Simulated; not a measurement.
# Timings for BSi17N23: PBEsol and HSE06

The system is a supercell of composition BSi17N23 with a charge of −1 per cell. A run at the HSE06 level (41 atoms, 1×1×1 shifted k mesh) finished in 7.2 s, on one NVIDIA GB200 GPU and 8 threads of an Arm Neoverse V2.

Cell: 41 atoms, edges of 7.625, 7.625 and 8.731 Å, angles of 90°, 90° and 120°, 10.72 Å³ per atom. Single point with forces, populations and analysis of states, computed with an electronic-structure code. Settings: plane waves to 420 eV with PAW; a 1×1×1 shifted k mesh; spin-polarised; symmetry off. HSE06 took 7.2 s on one NVIDIA GB200 GPU and 8 threads of an Arm Neoverse V2. Result: gap 1.74 eV, largest force 0.296 eV/Å, net moment 1.00 μB.

Starting cell: 41 atoms, edges of 7.625, 7.625 and 8.731 Å, angles of 90°, 90° and 120°, 10.72 Å³ per atom. Its atoms' positions may differ from those above. Relaxation of the atoms, run with an electronic-structure code. Further output: populations. Settings: plane waves to 420 eV with PAW; a 1×1×1 shifted k mesh; spin-polarised; symmetry off. PBEsol took 52 s on 7 threads of an Arm Neoverse V2. Result: gap 0.64 eV, net moment 1.00 μB.

The HSE06 run was launched with `dft run in.yaml --threads 8 --pin off --max-ram 118750MiB --runs-dir r --events-out ev --progress --plain --backend cuda --devices 0, --max-vram 170GiB`.

Times are wall-clock times, each measured once on a host shared with other jobs, which makes it rough. Other jobs may have used the GPU too. The times of the program are those of a development build of December 2026. With spin, its times can include a search for a lower state. Gaps lie between the cell's highest filled and lowest empty level on the k mesh. The 1×1×1 mesh is coarse, and a denser one would cost more. Results belong to these settings; their convergence is not shown here.
